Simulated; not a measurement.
# Timings for CH6F2SiSn: r²SCAN, CCSD(T) and more

CH6F2SiSn (SMILES [CH3][SnH2][SiH](F)F) has 11 atoms, and is taken here as neutral and with spin multiplicity 1. A run at the CCSD(T)/def2-SVP level (116 basis functions) needed 26 s, on 2 threads of an Arm Neoverse V2. Every run below took under a minute.

Neighbour distances include: Sn–Si 2.56 Å, Sn–C 2.15 Å, Si–F 1.62 Å, Sn–H 1.72 Å. Single points, run with an electronic-structure code. Settings: core potential. Each run used 2 threads of an Arm Neoverse V2.
- MP2 (def2-TZVPP, 269 functions; 12 frozen orbitals): 9.6 s; energy −743.89631 hartree, correlation energy −1.13286 hartree
- CCSD(T) (def2-SVP, 116 functions; 12 frozen orbitals): 26 s; energy −743.12855 hartree, correlation energy −0.79153 hartree

No cost ratio is given, since the runs differ in settings.

Another geometry was used too. Neighbour distances include: Sn–Si 2.52 Å, Sn–C 2.17 Å, Si–F 1.59 Å, Sn–H 1.68 Å. Single point, run with an electronic-structure code. Settings: def2-SVP (116 functions); no search from other starts; core potential. r²SCAN-D4 took 2.8 s on 2 threads of an Arm Neoverse V2. Result: energy −744.94879 hartree, HOMO–LUMO gap 6.34 eV.

The CCSD(T)/def2-SVP run was launched with `dft run input.yaml --threads 2 --pin off --max-ram 4350MiB --events-out events.jsonl --progress --plain --runs-dir runs`.

Times are wall-clock times, each measured once on a shared host, where other jobs can slow it. The program was a development build of December 2026, and later builds may differ in speed. Unless noted, its times include a search for a lower state from other starts. The results hold for the settings shown, and need not be converged.
